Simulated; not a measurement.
C28H34: results and run times by method

C28H34 has 62 atoms, and is taken here with a charge of +1 and with spin multiplicity 2. A run at the HSE06/def2-mTZVP level (634 basis functions) finished in 41 s, on one NVIDIA H100 GPU and 2 threads of an AMD EPYC 7R13 (Zen 3). Every run below took under a minute.

Neighbour distances: C–C 1.53 to 1.58 Å, C–H 1.11 Å. Single points, computed with an electronic-structure code. Settings: unrestricted; no search from other starts; density fitting. Each run used one NVIDIA H100 GPU and 2 threads of an AMD EPYC 7R13 (Zen 3).

Method   Basis                       Energy (hartree)  Wall time  Notes
PBE-D4   def2-SVP (562 functions)    −1085.16437       23 s       started from an earlier run
HSE06    def2-mTZVP (634 functions)  −1086.57167       41 s       scalar-relativistic; also forces
PBE0-D4  def2-SVP (562 functions)    −1085.33499       23 s
ωB97M-V  def2-SVP (562 functions)    −1086.02873       37 s       started from an earlier run

No ratio to PBE-D4/def2-SVP is drawn for HSE06/def2-mTZVP, PBE0-D4/def2-SVP or ωB97M-V/def2-SVP, because of different settings or a start from an earlier run. A busy host probably lengthened the runs of PBE-D4/def2-SVP and PBE0-D4/def2-SVP.

The HSE06/def2-mTZVP run was launched with:
    dft run in.yaml --threads 2 --pin off --events-out ev --progress --plain --max-ram 32768MiB --backend cuda --devices 0, --max-vram 18GiB

Times are wall-clock times, each measured once on a host shared with other jobs, which makes it rough. Other jobs may have used the GPU too. The program was a development build of December 2026, and later builds may differ in speed. The results hold for the settings shown, and need not be converged.
